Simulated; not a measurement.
# Timings for C5H11NS: r²SCAN, CCSD(T) and more

C5H11NS (SMILES CCCCC(=N)S) has 18 atoms, and is taken here as neutral and with spin multiplicity 1. A run at the CCSD(T)/def2-SVP level (157 basis functions) needed 94 s, on 2 threads of an Arm Neoverse V2. Every run below took under five minutes.

Neighbour distances include: C–S 1.81 Å, C–N 1.27 Å, C–C 1.51 to 1.54 Å, S–H 1.35 Å. Single points, run with an electronic-structure code. Hardware for each run: 2 threads of an Arm Neoverse V2.

| Method | Basis | Energy (hartree) | Correlation energy (hartree) | Wall time | Notes |
| --- | --- | --- | --- | --- | --- |
| MP2 | def2-TZVPP (382 functions) | −649.06335 | −1.24571 | 26 s | 11 frozen orbitals |
| CCSD(T) | def2-SVP (157 functions) | −648.52913 | −1.12686 | 94 s | 11 frozen orbitals |

No cost ratio is given, since the runs differ in settings.

Another geometry was used too. Neighbour distances include: C–S 1.80 Å, C–N 1.25 Å, C–C 1.49 to 1.53 Å, S–H 1.33 Å. Single point, run with an electronic-structure code. Settings: def2-SVP (157 functions); no search from other starts. r²SCAN-D4 took 4.8 s on 2 threads of an Arm Neoverse V2. Result: energy −649.60038 hartree, HOMO–LUMO gap 5.59 eV.

The CCSD(T)/def2-SVP run was launched with `dft run input.yaml --threads 2 --pin off --max-ram 5220MiB --events-out events.jsonl --progress --plain --runs-dir runs`.

Times are wall-clock times, each measured once on a shared host, where other jobs can slow it. The program was a development build of December 2026, and later builds may differ in speed. Unless noted, its times include a search for a lower state from other starts. Results belong to these settings; their convergence is not shown here.
